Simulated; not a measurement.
Timings for Zn4TeO3: PBE, HSE06 and more

The system is a crystal of composition Zn4TeO3. A run at the HSE06 level (8 atoms, 4×4×4 k mesh) took 66 s, on one NVIDIA H100 GPU and 2 threads of an AMD EPYC 7R13 (Zen 3). Every run below took under five minutes.

Cell: 8 atoms, space group P-43m, edges of 4.943 Å, angles of 90°, 15.10 Å³ per atom. Single points with forces and stress, computed with an electronic-structure code. Settings: no spin polarisation.

Method  Basis        k mesh  Gap (eV)  Pressure (GPa)  Largest force (eV/Å)  Wall time  Hardware                                            Notes
PBE     PAW, 420 eV  6×6×6   none      4.1             0.022                 11 s       2 threads, AMD EPYC 7R13 (Zen 3)                    also bands on a path
r²SCAN  PAW, 500 eV  4×4×4   none      0.0             0.022                 6.8 s      2 threads, Arm Neoverse V2
HSE06   PAW, 420 eV  4×4×4   0.02      1.4             0.145                 66 s       1 × NVIDIA H100 + 2 threads, AMD EPYC 7R13 (Zen 3)  also bands on a path

No ratio to PBE is drawn for r²SCAN or HSE06, since the runs differ in hardware and settings.

Starting cell: 8 atoms, space group P-43m, edges of 5.012 Å, angles of 90°, 15.73 Å³ per atom. Relaxation of cell and atoms, computed with an electronic-structure code. Further output: fields on a grid. Settings: plane waves to 500 eV with PAW; a 6×6×6 k mesh; no spin polarisation. r²SCAN took 45 s on 2 threads of an AMD EPYC 7R13 (Zen 3). Result: relaxed volume 15.10 Å³/atom, no gap.

The r²SCAN (relaxation) run was launched with:
    dft run input.yaml --threads 2 --pin off --max-ram 18432MiB --backend cpu --events-out ev --progress --plain --runs-dir out

Each time is the wall time of a single run on a shared host, where other jobs can slow it. Other jobs may have used the GPU too. The program was a development build of December 2026, and later builds may differ in speed. Gaps are read on the k mesh, which can miss the band edges. Results belong to these settings; their convergence is not shown here.
